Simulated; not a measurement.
# Timings for C10: PBE, CCSD(T) and more

C10 has 10 atoms, and is taken here as neutral and with spin multiplicity 1. A run at the CCSD(T)/def2-SVP level (140 basis functions) needed 35 s, on 4 threads of an Arm Neoverse V2, building on an earlier run.

Neighbour distances: C–C 1.29 to 1.55 Å. Single points, computed with an electronic-structure code. Settings: no search from other starts; started from an earlier run. Hardware for each run: 4 threads of an Arm Neoverse V2.
- BLYP-D4 (def2-TZVP, 310 functions): 4.1 s; energy −380.58742 hartree, HOMO–LUMO gap 2.00 eV
- PBE-D4 (def2-TZVP, 310 functions; also forces): 4.4 s; energy −380.21272 hartree, HOMO–LUMO gap 1.98 eV, dipole 0.08 D
- r²SCAN-D4 (def2-TZVP, 310 functions): 7.5 s; energy −380.43656 hartree, HOMO–LUMO gap 2.25 eV
- LC-ωPBE (def2-TZVP, 310 functions): 5.5 s; energy −380.26648 hartree, HOMO–LUMO gap 8.28 eV
- PBE0-D4 (def2-TZVP, 310 functions): 6.0 s; energy −380.18323 hartree, HOMO–LUMO gap 3.81 eV
- CCSD(T) (def2-SVP, 140 functions; 10 frozen orbitals): 35 s; energy −379.12286 hartree, correlation energy −1.36063 hartree

No ratio to PBE-D4/def2-TZVP is drawn for the higher levels, since the runs differ in settings.

The CCSD(T)/def2-SVP run was launched with `dft run in.yaml --threads 4 --pin off --events-out ev --progress --plain --max-ram 8704MiB`.

Times are wall-clock times, each measured once on a shared host, where other jobs can slow it. The program was a development build of December 2026, and later builds may differ in speed. Results belong to these settings; their convergence is not shown here.
